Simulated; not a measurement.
# The cost of calculations on CH4Si2

CH4Si2 (SMILES [SiH]=C[SiH2-]) has 7 atoms, and is taken here with a charge of −1 and with spin multiplicity 2. A run at the r²SCAN-D4/def2-SVPD level (100 basis functions) took 3.0 s, on 2 threads of an Arm Neoverse V2. Every run below took under ten seconds.

Neighbour distances: Si–C 1.81 Å, Si–H 1.48 to 1.53 Å, C–H 1.10 Å. Single points, computed with an electronic-structure code. Settings: unrestricted. Each one ran with 2 threads of an Arm Neoverse V2.
- r²SCAN-D4 (def2-SVPD, 100 functions; no search from other starts): 3.0 s; energy −619.15074 hartree
- HF (STO-3G, 27 functions): 0.14 s; energy −610.62011 hartree

No cost ratio is given, since the runs differ in settings. ⟨S²⟩ of the unrestricted determinant reaches 1.12, against 0.75 for a pure spin state.

The r²SCAN-D4/def2-SVPD run was launched with `dft run input.yaml --threads 2 --pin off --max-ram 4350MiB --events-out events.jsonl --progress --plain --runs-dir runs`.

Times are wall-clock times, each measured once on a host shared with other jobs, which makes it rough. The times of the program are those of a development build of December 2026. Unless noted, its times include a search for a lower state from other starts. The results hold for the settings shown, and need not be converged.
